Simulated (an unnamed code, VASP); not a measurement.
# What PBE and HSE06 cost for Si2HF

The system is a slab of composition Si2HF. A run at the HSE06 level (4 atoms, 6×6×1 k mesh) finished in 1.8 min in the unnamed code, on 4 threads of an Intel Xeon Platinum 8259CL (Cascade Lake).

Cell: 4 atoms, edges of 3.893, 3.893 and 31.052 Å, angles of 90°, 90° and 120°. Single points with forces, stress and bands on a path, computed with the unnamed code. Settings: no spin polarisation. Each run used 4 threads of an Intel Xeon Platinum 8259CL (Cascade Lake).

| Method | Basis | k mesh | Gap (eV) | Largest force (eV/Å) | Wall time | Notes |
| --- | --- | --- | --- | --- | --- | --- |
| PBE | PAW, 420 eV | 12×12×1 | 1.64 | 0.564 | 6.8 s | also fields on a grid |
| r²SCAN | PAW, 500 eV | 12×12×1 | 1.90 | 0.001 | 10 s |  |
| HF | PAW, 420 eV | 6×6×1 | 7.78 | 0.921 | 2.7 min |  |
| HSE06 | PAW, 420 eV | 6×6×1 | 2.46 | 0.083 | 1.8 min |  |
| PBE0 | PAW, 420 eV | 6×6×1 | 3.15 | 0.087 | 1.7 min |  |

With matching settings and hardware, PBE0 took about 0.65 times as long as HF. A ratio under one can come from fewer iterations or a quieter host.

The cell is the same as above. Single points with forces and stress, computed with VASP 6.6.1. Settings: no spin polarisation. Hardware for each run: 1 MPI rank on an Intel Xeon.

| Method | Basis | k mesh | Gap (eV) | Largest force (eV/Å) | Notes |
| --- | --- | --- | --- | --- | --- |
| PBE | PAW (F, H, Si), 520 eV | 12×12×1 | 1.64 | 0.788 |  |
| r²SCAN | PAW (F, H, Si), 580 eV | 12×12×1 | 1.90 | 0.242 | also fields on a grid |
| PBE0 | PAW (F, H, Si), 520 eV | 6×6×1 | 3.17 | 0.182 |  |

The starting cell is the same as above. Relaxation of the atoms and part of the cell, computed with the unnamed code. Further output: fields on a grid. Settings: plane waves to 420 eV with PAW; a 6×6×1 k mesh; no spin polarisation. HSE06 took 4.5 min on 4 threads of an Intel Xeon Platinum 8259CL (Cascade Lake). Result: gap 2.46 eV.

Another structure of this composition, at the start: 4 atoms, edges of 3.923, 3.923 and 31.052 Å, angles of 90°, 90° and 120°. Relaxations of the atoms and part of the cell, computed with the unnamed code. Settings: a 12×12×1 k mesh; no spin polarisation. Hardware for each run: 4 threads of an Intel Xeon Platinum 8259CL (Cascade Lake).

| Method | Basis | Gap (eV) | Wall time | Notes |
| --- | --- | --- | --- | --- |
| LDA | PAW, 420 eV | 1.56 | 21 s | also fields on a grid |
| r²SCAN | PAW, 500 eV | 1.90 | 37 s |  |

No cost ratio is given, since the runs differ in settings.

The HSE06 (single point) run was launched with `dft run input.yaml --threads 4 --pin off --max-ram 5529MiB --backend cpu --events-out ev --progress --plain --runs-dir out`.

Times are wall-clock times, each measured once on a shared host, where other jobs can slow it. The times of the unnamed code are those of a development build of December 2026. Gaps lie between the cell's highest filled and lowest empty level on the k mesh. Results belong to these settings; their convergence is not shown here.
